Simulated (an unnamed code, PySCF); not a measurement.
# AlH2SF3: results and run times by method

AlH2SF3 has 7 atoms, and is taken here as neutral and with spin multiplicity 1. A run at the CCSD(T)/def2-TZVPP level (205 basis functions) needed 81 s in the unnamed code, on 4 threads of an Arm Neoverse V1, building on an earlier run.

Neighbour distances: Al–S 2.50 Å, Al–F 1.67 to 1.68 Å, S–H 1.36 Å. Single points, run with the unnamed code. Settings: no search from other starts.

| Method | Basis | Energy (hartree) | Correlation energy (hartree) | HOMO–LUMO gap (eV) | Wall time | Hardware | Notes |
| --- | --- | --- | --- | --- | --- | --- | --- |
| BLYP-D4 | def2-TZVP (179 functions) | −941.76022 | – | 6.22 | 1.4 s | 4 threads, Arm Neoverse V1 | started from an earlier run |
| PBE-D4 | def2-TZVP (179 functions) | −941.17589 | – | 6.26 | 1.4 s | 4 threads, Arm Neoverse V1 | started from an earlier run |
| r²SCAN-D4 | def2-TZVP (179 functions) | −941.59625 | – | 6.92 | 3.5 s | 4 threads, Arm Neoverse V1 | started from an earlier run |
| HF | 6-31G (57 functions) | −938.99608 | – | 16.16 | 0.20 s | 4 threads, Arm Neoverse V1 |  |
| B3LYP-D4 | def2-TZVP (179 functions) | −941.81912 | – | 8.24 | 1.9 s | 4 threads, Arm Neoverse V1 | started from an earlier run |
| PBE0-D4 | def2-TZVP (179 functions) | −941.22867 | – | 8.79 | 2.0 s | 4 threads, Arm Neoverse V1 | started from an earlier run |
| ωB97M-V | def2-TZVP (179 functions) | −941.65888 | – | 13.10 | 5.5 s | 4 threads, Arm Neoverse V1 | started from an earlier run |
| B2PLYP | def2-TZVP (179 functions) | −941.37266 | – | – | 3.3 s | 4 threads, Arm Neoverse V1 | 13 frozen orbitals; started from an earlier run |
| MP2 | def2-TZVP (179 functions) | −940.35947 | −1.01319 | – | 1.5 s | 4 threads, Arm Neoverse V1 | 13 frozen orbitals; started from an earlier run |
| RPA@PBE | def2-TZVP (179 functions) | −940.83361 | −1.55333 | – | 2.9 s | 4 threads, Arm Neoverse V1 | 13 frozen orbitals; started from an earlier run |
| CCSD(T) | def2-TZVPP (205 functions) | −940.42352 | −1.07601 | – | 81 s | 4 threads, Arm Neoverse V1 | 13 frozen orbitals; started from an earlier run |
| BCCD(T) | def2-SVPD (136 functions) | −941.22777 | −0.85619 | – | 9.0 s | 1 × NVIDIA H100 + 2 threads, AMD EPYC 7R13 (Zen 3) | 13 frozen orbitals; scalar-relativistic |

No ratio to PBE-D4/def2-TZVP is drawn for the higher levels, because of different hardware or settings or a start from an earlier run.

Another geometry was used too. Neighbour distances: Al–S 2.46 Å, Al–F 1.65 Å, S–H 1.35 Å. Single points, computed with PySCF 2.14.0. Settings: def2-TZVPP (205 functions); density fitting. Each run used 2 threads of an Intel Xeon 6975P-C (Granite Rapids).

| Method | Energy (hartree) | Correlation energy (hartree) | HOMO–LUMO gap (eV) | Dipole (D) | Notes |
| --- | --- | --- | --- | --- | --- |
| PBE-D4 | −941.17689 | – | 6.41 | 4.75 |  |
| r²SCAN-D4 | −941.59913 | – | 7.08 | 4.81 |  |
| ωB97M-V | −941.66181 | – | 13.26 | 4.78 |  |
| B2PLYP | −941.37819 | – | – | – | 13 frozen orbitals |
| MP2 | −940.37168 | −1.02044 | – | – | 13 frozen orbitals |
| CCSD(T) | −940.42570 | −1.07446 | – | – | 13 frozen orbitals |

MP2 gives 95 % of the correlation energy of CCSD(T).

The CCSD(T)/def2-TZVPP (unnamed code) run was launched with `dft run in.yaml --threads 4 --pin off --events-out ev --progress --plain --max-ram 3916MiB`.

Times are wall-clock times, each measured once on a host shared with other jobs, which makes it rough. Other jobs may have used the GPU too. The unnamed code was a development build of December 2026, and later builds may differ in speed. The results hold for the settings shown, and need not be converged.
